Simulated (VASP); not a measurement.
# How long does r²SCAN take for Ba5Sr3Ti8O24?

The system is a periodic cell of composition Ba5Sr3Ti8O24. A run at the r²SCAN level (40 atoms, 1×1×1 shifted k mesh) took 23 min in VASP, with 1 MPI rank on an Intel Xeon 6975P-C (Granite Rapids).

Cell: 40 atoms, edges of 7.888 Å, angles of 90°, 12.27 Å³ per atom. Single points with forces and stress, computed with VASP 6.6.1. Settings: plane waves to 520 eV with PAW (Ba_sv, O, Sr_sv, Ti_sv); a 1×1×1 shifted k mesh; no spin polarisation; symmetry off. Each run used 1 MPI rank on an Intel Xeon 6975P-C (Granite Rapids).
- PBEsol: 10 min; gap 2.57 eV, pressure 1.6 GPa, largest force 0.115 eV/Å
- r²SCAN (also fields on a grid): 23 min; gap 3.01 eV, pressure 4.8 GPa, largest force 0.189 eV/Å

No cost ratio is given, since the runs differ in settings. The gap is 0.44 eV wider with r²SCAN than with PBEsol. The time of r²SCAN includes a first step with PBE, which took 8.0 min.

Each step of the r²SCAN run was launched with `mpirun -np 1 vasp_std > vasp.out`.

Times are wall-clock times, each measured once on a shared host, where other jobs can slow it. Gaps are read on the k mesh, which can miss the band edges. The 1×1×1 mesh is coarse, and a denser one would cost more. Results belong to these settings; their convergence is not shown here.
